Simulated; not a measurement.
The cost of calculations on CH6S2Si

CH6S2Si (SMILES SC[SiH2]S) has 10 atoms, and is taken here as neutral and with spin multiplicity 1. A run at the CCSD(T)/def2-TZVPP level (241 basis functions) took 6.8 min, on 2 threads of an Arm Neoverse V2. Every run below took under ten minutes.

Neighbour distances include: Si–S 2.14 Å, C–S 1.81 Å, Si–C 1.88 Å, S–H 1.34 Å. Single points, computed with an electronic-structure code. Each run used 2 threads of an Arm Neoverse V2.

Method     Basis                       Energy (hartree)  Correlation energy (hartree)  HOMO–LUMO gap (eV)  Dipole (D)  Wall time  Notes
LDA        def2-TZVPP (241 functions)  −1123.36660       –                             4.86                –           1.8 s
BLYP-D4    def2-TZVPP (241 functions)  −1127.65226       –                             4.89                –           3.0 s
B97M-V     def2-TZVPP (241 functions)  −1127.39826       –                             5.47                –           15 s
r²SCAN-D4  def2-TZVPP (241 functions)  −1127.56865       –                             5.49                0.81        7.0 s      also forces
HSE06-D4   def2-TZVPP (241 functions)  −1127.20610       –                             6.29                –           5.0 s
PBE0-D4    def2-TZVPP (241 functions)  −1127.23083       –                             7.07                –           4.7 s
ωB97X-V    def2-TZVPP (241 functions)  −1127.49719       –                             11.45               –           12 s
B2PLYP     def2-TZVPP (241 functions)  −1127.25534       –                             –                   –           7.5 s      16 frozen orbitals
MP2        def2-QZVPP (447 functions)  −1126.18395       −0.71214                      –                   –           29 s       16 frozen orbitals
RPA@PBE    def2-TZVPP (241 functions)  −1126.54200       −1.15777                      –                   –           6.5 s      16 frozen orbitals
CCSD(T)    def2-TZVPP (241 functions)  −1126.19119       −0.75297                      –                   –           6.8 min    16 frozen orbitals

At the same numerical settings on the same kind of machine, B2PLYP/def2-TZVPP took about 4.2 times as long as LDA/def2-TZVPP, RPA@PBE/def2-TZVPP about 3.6 times and CCSD(T)/def2-TZVPP about 230 times. No ratio to LDA/def2-TZVPP is drawn for r²SCAN-D4/def2-TZVPP or MP2/def2-QZVPP, since the runs differ in settings.

The CCSD(T)/def2-TZVPP run was launched with:
    dft run in.yaml --threads 2 --pin off --events-out ev --progress --plain --max-ram 4352MiB

Times are wall-clock times, each measured once on a shared host, where other jobs can slow it. The times of the program are those of a development build of December 2026. Unless noted, its times include a search for a lower state from other starts. Results belong to these settings; their convergence is not shown here.
